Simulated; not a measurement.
# The cost of calculations on SbNH6

SbNH6 (SMILES N.[SbH3]) has 8 atoms, and is taken here as neutral and with spin multiplicity 1. A run at the CCSD(T)/def2-TZVPPD level (195 basis functions) took 39 s, on 4 threads of an Arm Neoverse V2. Every run below took under a minute.

Neighbour distances: Sb–H 1.71 to 1.73 Å, N–H 1.01 Å. No bond of normal length joins NH3 and SbH3, which come within 3.13 Å. Single points, run with an electronic-structure code. Settings: core potential. Each one ran with 4 threads of an Arm Neoverse V2.

| Method | Basis | Energy (hartree) | Correlation energy (hartree) | HOMO–LUMO gap (eV) | Wall time | Notes |
| --- | --- | --- | --- | --- | --- | --- |
| BLYP-D4 | def2-TZVPPD (195 functions) | −298.54661 | – | – | 1.2 s |  |
| PBE-D4 | def2-TZVPPD (195 functions) | −298.53634 | – | – | 0.95 s |  |
| B97M-V | def2-TZVPPD (195 functions) | −298.60997 | – | – | 4.0 s |  |
| r²SCAN-D4 | def2-TZVPPD (195 functions) | −298.67497 | – | – | 1.8 s |  |
| B3LYP-D4 | def2-TZVPPD (195 functions) | −298.71739 | – | – | 1.4 s |  |
| PBE0-D4 | def2-TZVPPD (195 functions) | −298.55484 | – | 6.78 | 1.4 s |  |
| ωB97M-V | def2-TZVPPD (195 functions) | −298.53320 | – | – | 4.4 s |  |
| B2PLYP | def2-TZVPPD (195 functions) | −298.35638 | – | – | 2.4 s | 5 frozen orbitals |
| MP2 | def2-QZVPPD (349 functions) | −298.07170 | −0.86360 | – | 6.5 s | 5 frozen orbitals |
| CCSD(T) | def2-TZVPPD (195 functions) | −297.85440 | −0.65083 | – | 39 s | 5 frozen orbitals |

With matching settings and hardware, ωB97M-V/def2-TZVPPD took about 3.6 times as long as BLYP-D4/def2-TZVPPD, B2PLYP/def2-TZVPPD about 2.0 times and CCSD(T)/def2-TZVPPD about 32 times. No ratio to BLYP-D4/def2-TZVPPD is drawn for MP2/def2-QZVPPD, since the runs differ in settings.

The CCSD(T)/def2-TZVPPD run was launched with `dft run in.yaml --threads 4 --pin off --events-out ev --progress --plain --max-ram 9574MiB`.

Times are wall-clock times, each measured once on a host shared with other jobs, which makes it rough. The program was a development build of December 2026, and later builds may differ in speed. Unless noted, its times include a search for a lower state from other starts. The results hold for the settings shown, and need not be converged.
